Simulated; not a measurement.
# The cost of calculations on Ca4O4

Ca4O4 has 8 atoms, and is taken here with a charge of +1 and with spin multiplicity 2. A run at the PBE0-D4/def2-TZVP level (268 basis functions) needed 67 s, on 4 threads of an Intel Xeon Platinum 8259CL (Cascade Lake).

Neighbour distances: Ca–Ca 3.89 Å, Ca–O 2.05 to 2.06 Å. Single points, computed with an electronic-structure code. Settings: def2-TZVP (268 functions); unrestricted; no search from other starts. Hardware for each run: 4 threads of an Intel Xeon Platinum 8259CL (Cascade Lake).

| Method | Energy (hartree) | Wall time | Notes |
| --- | --- | --- | --- |
| PBE-D4 | −3010.33924 | 12 s | started from an earlier run |
| B97M-V | −3010.71581 | 1.8 min | started from an earlier run |
| PBE0-D4 | −3010.45239 | 67 s |  |

No ratio to PBE-D4 is drawn for B97M-V or PBE0-D4, because of different settings or a start from an earlier run.

The PBE0-D4 run was launched with `dft run in.yaml --threads 4 --pin off --events-out ev --progress --plain --max-ram 8704MiB`.

Each time is the wall time of a single run on a host shared with other jobs, which makes it rough. The times of the program are those of a development build of December 2026. Results belong to these settings; their convergence is not shown here.
